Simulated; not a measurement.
# The cost of calculations on C5H6GeN2

C5H6GeN2 (SMILES C#Cc1cn[nH][c]1[GeH3]) has 14 atoms, and is taken here as neutral and with spin multiplicity 1. A run at the CCSD(T)/def2-SVP level (160 basis functions) needed 2.2 min, on 2 threads of an Arm Neoverse V2. Every run below took under five minutes.

Neighbour distances include: Ge–C 1.95 Å, N–N 1.34 Å, C–N 1.33 to 1.36 Å, C–C 1.21 to 1.43 Å. Single points, run with an electronic-structure code. Hardware for each run: 2 threads of an Arm Neoverse V2.
- MP2 (def2-TZVPP, 349 functions; 16 frozen orbitals): 33 s; energy −2378.54429 hartree, correlation energy −1.43721 hartree
- CCSD(T) (def2-SVP, 160 functions; 16 frozen orbitals): 2.2 min; energy −2377.79095 hartree, correlation energy −1.28523 hartree

No ratio is drawn from the two times, since the runs differ in settings.

Another geometry was used too. Neighbour distances include: Ge–C 1.93 Å, N–N 1.33 Å, C–N 1.32 to 1.35 Å, C–C 1.20 to 1.41 Å. Single point, computed with an electronic-structure code. Settings: def2-SVP (160 functions); no search from other starts. r²SCAN-D4 took 3.9 s on 2 threads of an Arm Neoverse V2. Result: energy −2379.88969 hartree, HOMO–LUMO gap 4.73 eV.

The CCSD(T)/def2-SVP run was launched with `dft run input.yaml --threads 2 --pin off --max-ram 5220MiB --events-out events.jsonl --progress --plain --runs-dir runs`.

Times are wall-clock times, each measured once on a host shared with other jobs, which makes it rough. The program was a development build of December 2026, and later builds may differ in speed. Unless noted, its times include a search for a lower state from other starts. The results hold for the settings shown, and need not be converged.
